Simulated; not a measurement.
What PBE and G₀W₀@PBE cost for SrI2

The system is a crystal of composition SrI2. A run at the G₀W₀@PBE level (3 atoms, 4×4×4 k mesh) took 21 min, on 2 threads of an Arm Neoverse V2.

Cell: 3 atoms, space group R3m, edges of 7.874 Å, angles of 33.6°, 44.29 Å³ per atom. Single points, computed with an electronic-structure code. Settings: no spin polarisation.

Method    Basis        k mesh  Gap (eV)  Pressure (GPa)  Largest force (eV/Å)  Wall time  Hardware                    Notes
PBE       PAW, 420 eV  4×4×4   3.15      0.9             0.028                 2.3 s      4 threads, Arm Neoverse N1  also forces and stress
PBEsol    PAW, 420 eV  4×4×4   3.05      −0.4            0.144                 2.4 s      4 threads, Arm Neoverse N1  also forces and stress
r²SCAN    PAW, 500 eV  6×6×6   3.51      0.6             0.015                 15 s       2 threads, Arm Neoverse V1  also forces, stress and bands on a path
HSE06     PAW, 420 eV  4×4×4   4.07      0.6             0.095                 72 s       4 threads, Arm Neoverse N1  also forces and stress
G₀W₀@PBE  PAW, 420 eV  4×4×4   4.98      –               –                     21 min     2 threads, Arm Neoverse V2  499 empty bands; screening to 140 eV; contour deformation

At the same numerical settings on the same kind of machine, HSE06 took about 31 times as long as PBE. No ratio to PBE is drawn for r²SCAN or G₀W₀@PBE, since the runs differ in hardware and settings. The gap is 0.92 eV wider with HSE06 than with PBE. The 4.98 eV of G₀W₀@PBE is a quasiparticle gap; its starting point has 3.15 eV.

The G₀W₀@PBE run was launched with:
    dft run input.yaml --threads 2 --pin off --max-ram 3686MiB --backend cpu --events-out ev --progress --plain --runs-dir out

Times are wall-clock times, each measured once on a shared host, where other jobs can slow it. The program was a development build of December 2026, and later builds may differ in speed. Gaps are read on the k mesh, which can miss the band edges. The results hold for the settings shown, and need not be converged.
